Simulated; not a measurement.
# The cost of calculations on C5H7ClO2Zn

C5H7ClO2Zn (SMILES CC1=CC(C)=[O+][Zn-]([Cl])[O]1) has 16 atoms, and is taken here as neutral and with spin multiplicity 1. A run at the CCSD(T)/def2-TZVPP level (421 basis functions) took 29 s, on one NVIDIA H100 GPU and 4 threads of an AMD EPYC 7R13 (Zen 3).

Neighbour distances include: Zn–Cl 2.12 Å, Zn–O 1.92 Å, C–O 1.27 Å, C–C 1.40 to 1.50 Å. Single points, computed with an electronic-structure code. Each one ran with one NVIDIA H100 GPU and 4 threads of an AMD EPYC 7R13 (Zen 3).

| Method | Basis | Energy (hartree) | Correlation energy (hartree) | HOMO–LUMO gap (eV) | Dipole (D) | Wall time | Notes |
| --- | --- | --- | --- | --- | --- | --- | --- |
| LDA | def2-TZVPP (421 functions) | −2577.81740 | – | 3.55 | – | 2.7 s |  |
| revPBE-D4 | def2-TZVPP (421 functions) | −2584.78953 | – | 3.59 | – | 5.5 s |  |
| B97M-V | def2-TZVPP (421 functions) | −2584.55133 | – | 4.05 | – | 6.5 s |  |
| r²SCAN-D4 | def2-TZVPP (421 functions) | −2584.83627 | – | 3.95 | 5.89 | 6.0 s | also forces |
| CAM-B3LYP-D4 | def2-TZVPP (421 functions) | −2585.04380 | – | 7.90 | – | 6.0 s |  |
| HSE06-D4 | def2-TZVPP (421 functions) | −2584.24845 | – | 4.78 | – | 7.0 s |  |
| PBE0-D4 | def2-TZVPP (421 functions) | −2584.27640 | – | 5.55 | – | 4.2 s |  |
| B2PLYP | def2-TZVPP (421 functions) | −2584.37780 | – | – | – | 6.5 s | 21 frozen orbitals |
| MP2 | def2-QZVPP (779 functions) | −2582.89467 | −2.09952 | – | – | 11 s | 21 frozen orbitals |
| RPA@PBE | def2-TZVPP (421 functions) | −2583.53478 | −2.94551 | – | – | 11 s | 21 frozen orbitals |
| CCSD(T) | def2-TZVPP (421 functions) | −2582.76068 | −2.03712 | – | – | 29 s | 21 frozen orbitals |

No ratio to LDA/def2-TZVPP is drawn for the higher levels, because of different settings or a GPU on a shared host.

The CCSD(T)/def2-TZVPP run was launched with `dft run in.yaml --threads 4 --pin off --events-out ev --progress --plain --max-ram 66560MiB --backend cuda --devices 0, --max-vram 37GiB`.

Each time is the wall time of a single run on a shared host, where other jobs can slow it. Other jobs may have used the GPU too. The program was a development build of December 2026, and later builds may differ in speed. Unless noted, its times include a search for a lower state from other starts. The results hold for the settings shown, and need not be converged.
